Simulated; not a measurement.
# What HF and r²SCAN cost for CH9NSbSi

CH9NSbSi (SMILES C[NH2+][SiH2][SbH2]) has 13 atoms, and is taken here with a charge of +1 and with spin multiplicity 1. A run at the r²SCAN-D4/def2-SVP level (117 basis functions) needed 2.1 s, on 2 threads of an Arm Neoverse V2. Every run below took under ten seconds.

Neighbour distances include: Si–Sb 2.59 Å, Si–N 1.97 Å, C–N 1.47 Å, Sb–H 1.68 to 1.70 Å. Single points, computed with an electronic-structure code. Hardware for each run: 2 threads of an Arm Neoverse V2.
- r²SCAN-D4 (def2-SVP, 117 functions; no search from other starts; core potential): 2.1 s; energy −627.61833 hartree
- HF (STO-3G, 55 functions): 0.36 s; energy −6633.24845 hartree

No cost ratio is given, since the runs differ in settings.

The r²SCAN-D4/def2-SVP run was launched with `dft run input.yaml --threads 2 --pin off --max-ram 4350MiB --events-out events.jsonl --progress --plain --runs-dir runs`.

Each time is the wall time of a single run on a shared host, where other jobs can slow it. The times of the program are those of a development build of December 2026. Unless noted, its times include a search for a lower state from other starts. Results belong to these settings; their convergence is not shown here.
